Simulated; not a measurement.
# YCuTe2: results and run times by method

The system is a crystal of composition YCuTe2. A run at the HSE06 level (8 atoms, 2×4×2 k mesh) needed 2.7 min, on 4 threads of an Arm Neoverse V1.

Cell: 8 atoms, space group P2/m, edges of 6.906, 4.334 and 7.498 Å, angles of 90°, 90.9° and 90°, 28.05 Å³ per atom. Single points with forces, stress and bands on a path, run with an electronic-structure code. Settings: no spin polarisation. Hardware for each run: 4 threads of an Arm Neoverse V1.
- PBE (plane waves to 420 eV with PAW; 4×6×4 mesh): 20 s; gap 0.17 eV, pressure 0.6 GPa, largest force 0.131 eV/Å
- r²SCAN (plane waves to 500 eV with PAW; 4×6×4 mesh): 28 s; gap 0.44 eV, pressure 0.0 GPa, largest force 0.002 eV/Å
- HSE06 (plane waves to 420 eV with PAW; 2×4×2 mesh): 2.7 min; gap 0.78 eV, pressure 0.4 GPa, largest force 0.210 eV/Å
- PBE0 (plane waves to 420 eV with PAW; 2×4×2 mesh): 2.7 min; gap 1.41 eV, pressure 0.4 GPa, largest force 0.210 eV/Å

No ratio to PBE is drawn for r²SCAN, HSE06 or PBE0, since the runs differ in settings.

Starting cell: 8 atoms, space group P2/m, edges of 6.907, 4.350 and 7.511 Å, angles of 90°, 90.5° and 90°, 28.21 Å³ per atom. Relaxation of cell and atoms, run with an electronic-structure code. Settings: plane waves to 500 eV with PAW; a 4×6×4 k mesh; no spin polarisation. r²SCAN took 2.4 min on 4 threads of an Arm Neoverse V1. Result: relaxed volume 28.05 Å³/atom, gap 0.44 eV.

The HSE06 run was launched with `dft run input.yaml --threads 4 --pin off --max-ram 5529MiB --backend cpu --events-out ev --progress --plain --runs-dir out`.

Times are wall-clock times, each measured once on a shared host, where other jobs can slow it. The times of the program are those of a development build of December 2026. Gaps are read on the k mesh, which can miss the band edges. Results belong to these settings; their convergence is not shown here.
